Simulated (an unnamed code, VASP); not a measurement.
# The cost of calculations on Al3BP4

The system is a crystal of composition Al3BP4. A run at the HSE06 level (8 atoms, 4×4×2 k mesh) took 52 s in the unnamed code, on 4 threads of an Intel Xeon 6975P-C (Granite Rapids).

Cell: 8 atoms, space group Cm, edges of 6.436, 6.436 and 6.483 Å, angles of 99°, 99° and 33.3°, 18.19 Å³ per atom. Single points with forces, stress and bands on a path, run with the unnamed code. Settings: no spin polarisation. Each one ran with 4 threads of an Intel Xeon 6975P-C (Granite Rapids).

| Method | Basis | k mesh | Gap (eV) | Pressure (GPa) | Largest force (eV/Å) | Wall time |
| --- | --- | --- | --- | --- | --- | --- |
| PBE | PAW, 420 eV | 8×8×4 | 1.13 | 1.2 | 0.149 | 5.0 s |
| r²SCAN | PAW, 500 eV | 8×8×4 | 1.38 | 0.0 | 0.006 | 8.0 s |
| HSE06 | PAW, 420 eV | 4×4×2 | 1.84 | −0.4 | 0.124 | 52 s |
| PBE0 | PAW, 420 eV | 4×4×2 | 2.53 | −0.6 | 0.119 | 46 s |

No ratio to PBE is drawn for r²SCAN, HSE06 or PBE0, since the runs differ in settings.

Starting cell: 8 atoms, space group Cm, edges of 6.464, 6.464 and 6.512 Å, angles of 99°, 99° and 33.3°, 18.40 Å³ per atom. Relaxation of cell and atoms, computed with VASP 6.6.1. Settings: plane waves to 600 eV with PAW (Al, B, P); a 6×6×4 k mesh; no spin polarisation. Result: relaxed volume 18.13 Å³/atom, gap 1.39 eV.

The HSE06 run was launched with `dft run input.yaml --threads 4 --pin off --max-ram 6451MiB --backend cpu --events-out ev --progress --plain --runs-dir out`.

Times are wall-clock times, each measured once on a host shared with other jobs, which makes it rough. The unnamed code was a development build of December 2026, and later builds may differ in speed. Gaps are read on the k mesh, which can miss the band edges. The results hold for the settings shown, and need not be converged.
